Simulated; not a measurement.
How long does r²SCAN take for C3H8Si2?

C3H8Si2 (SMILES C#CC[SiH2][SiH3]) has 13 atoms, and is taken here as neutral and with spin multiplicity 1. A run at the r²SCAN-D4/def2-SVP level (118 basis functions) finished in 1.9 s, on 2 threads of an Intel Xeon. Every run below took under ten seconds.

Neighbour distances include: Si–Si 2.31 Å, Si–C 1.92 Å, C–C 1.20 to 1.44 Å, Si–H 1.46 to 1.47 Å. Single points, computed with an electronic-structure code. Each one ran with 2 threads of an Intel Xeon.

Method     Basis                     Energy (hartree)  Wall time  Notes
r²SCAN-D4  def2-SVP (118 functions)  −697.63462        1.9 s      no search from other starts
HF         STO-3G (41 functions)     −688.01425        0.25 s

No cost ratio is given, since the runs differ in settings.

The r²SCAN-D4/def2-SVP run was launched with:
    dft run input.yaml --threads 2 --pin off --max-ram 4350MiB --events-out events.jsonl --progress --plain --runs-dir runs

Times are wall-clock times, each measured once on a host shared with other jobs, which makes it rough. The times of the program are those of a development build of December 2026. Unless noted, its times include a search for a lower state from other starts. The results hold for the settings shown, and need not be converged.
